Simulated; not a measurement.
# How long does CCSD(T) take for Si4H10O2?

Si4H10O2 (SMILES [SiH3]O[SiH2][SiH2]O[SiH3]) has 16 atoms, and is taken here as neutral and with spin multiplicity 1. A run at the CCSD(T)/def2-SVP level (150 basis functions) took 12 s, on 4 threads of an Intel Xeon Platinum 8488C (Sapphire Rapids). Every run below took under a minute.

Neighbour distances: Si–Si 2.36 Å, Si–O 1.66 to 1.67 Å, Si–H 1.49 to 1.50 Å. Single points, computed with an electronic-structure code. Each run used 4 threads of an Intel Xeon Platinum 8488C (Sapphire Rapids).

| Method | Basis | Energy (hartree) | Correlation energy (hartree) | Wall time | Notes |
| --- | --- | --- | --- | --- | --- |
| MP2 | def2-TZVPP (370 functions) | −1312.53480 | −0.96700 | 7.5 s | 22 frozen orbitals |
| CCSD(T) | def2-SVP (150 functions) | −1311.80929 | −0.86299 | 12 s | 22 frozen orbitals |

No ratio is drawn from the two times, since the runs differ in settings.

Another geometry was used too. Neighbour distances: Si–Si 2.30 Å, Si–O 1.62 to 1.63 Å, Si–H 1.46 to 1.47 Å. Single point, computed with an electronic-structure code. Settings: def2-SVP (150 functions); no search from other starts. r²SCAN-D4 took 1.3 s on 4 threads of an Intel Xeon Platinum 8488C (Sapphire Rapids). Result: energy −1313.88105 hartree.

The CCSD(T)/def2-SVP run was launched with `dft run input.yaml --threads 4 --pin off --max-ram 7830MiB --events-out events.jsonl --progress --plain --runs-dir runs`.

Times are wall-clock times, each measured once on a shared host, where other jobs can slow it. The program was a development build of December 2026, and later builds may differ in speed. Unless noted, its times include a search for a lower state from other starts. Results belong to these settings; their convergence is not shown here.
